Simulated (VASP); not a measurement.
# The cost of calculations on Ga11Al5Sb16

The system is a periodic cell of composition Ga11Al5Sb16. A run at the PBE0 level (32 atoms, 1×1×1 shifted k mesh) finished in 37 min in VASP, with 1 MPI rank on an AMD EPYC (Zen 5).

Cell: 32 atoms, space group P1, edges of 12.254, 12.254 and 6.127 Å, angles of 90°, 28.75 Å³ per atom. Single points with forces and stress, computed with VASP 6.6.1. Settings: a 1×1×1 shifted k mesh; symmetry off. Each one ran with 1 MPI rank on an AMD EPYC (Zen 5).

| Method | Basis | Gap (eV) | Pressure (GPa) | Largest force (eV/Å) | Wall time | Notes |
| --- | --- | --- | --- | --- | --- | --- |
| PBEsol | PAW (Al, Ga_d, Sb), 500 eV | 1.51 | 0.3 | 1.105 | 3.6 min | no spin polarisation |
| HF | PAW (Al, Ga_d, Sb), 400 eV | 9.95 | −25.9 | 1.116 | 29 min | PRECFOCK = Fast; no spin polarisation; also fields on a grid |
| PBE0 | PAW (Al, Ga_d, Sb), 400 eV | 2.95 | −0.2 | 1.174 | 37 min | PRECFOCK = Fast; spin-polarised; also populations and fields on a grid |

No ratio to PBEsol is drawn for PBE0, since the runs differ in settings. The forces show that the atoms are well away from equilibrium. The times of HF and PBE0 include a first step with PBE, which took 1.9 min and 4.6 min.

Each step of the PBE0 run was launched with `mpirun -np 1 vasp_std > vasp.out`.

Each time is the wall time of a single run on a host shared with other jobs, which makes it rough. Gaps are read on the k mesh, which can miss the band edges. The 1×1×1 mesh is coarse, and a denser one would cost more. The results hold for the settings shown, and need not be converged.
